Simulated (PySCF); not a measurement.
# How long does B3LYP take for C2H9N2?

C2H9N2 (SMILES NCC[NH3+]) has 13 atoms, and is taken here with a charge of +1 and with spin multiplicity 1. A run at the B3LYP-D3(BJ)/def2-TZVP level (178 basis functions) finished in 5.0 s in PySCF, on 1 thread of an Intel Xeon 6975P-C (Granite Rapids). Every run below took under a minute.

Neighbour distances: C–N 1.46 to 1.49 Å, C–C 1.54 Å, N–H 1.02 to 1.09 Å, C–H 1.10 Å. Single points, computed with PySCF 2.14.0 (with in-house routines). Settings: def2-TZVP (178 functions); density fitting. Each one ran with 1 thread of an Intel Xeon 6975P-C (Granite Rapids).

| Method | Energy (hartree) | HOMO–LUMO gap (eV) | Wall time |
| --- | --- | --- | --- |
| BLYP-D3(BJ) | −190.89597 | 6.05 | 9.1 s |
| PBE-D3(BJ) | −190.73146 | 6.23 | 9.2 s |
| r²SCAN-D3(BJ) | −190.85791 | 7.30 | 14 s |
| HF | −189.72531 | 14.78 | 1.2 s |
| B3LYP-D3(BJ) | −190.99121 | 7.91 | 5.0 s |
| HSE06 | −190.76216 | 7.77 | 10 s |
| PBE0-D3(BJ) | −190.75377 | 8.55 | 4.7 s |

At the same numerical settings on the same kind of machine, PBE0-D3(BJ) took about 0.51 times as long as PBE-D3(BJ). A ratio under one can come from fewer iterations or a quieter host. No ratio to PBE-D3(BJ) is drawn for r²SCAN-D3(BJ), since the runs differ in settings.

Times are wall-clock times, each measured once on a host shared with other jobs, which makes it rough. Results belong to these settings; their convergence is not shown here.
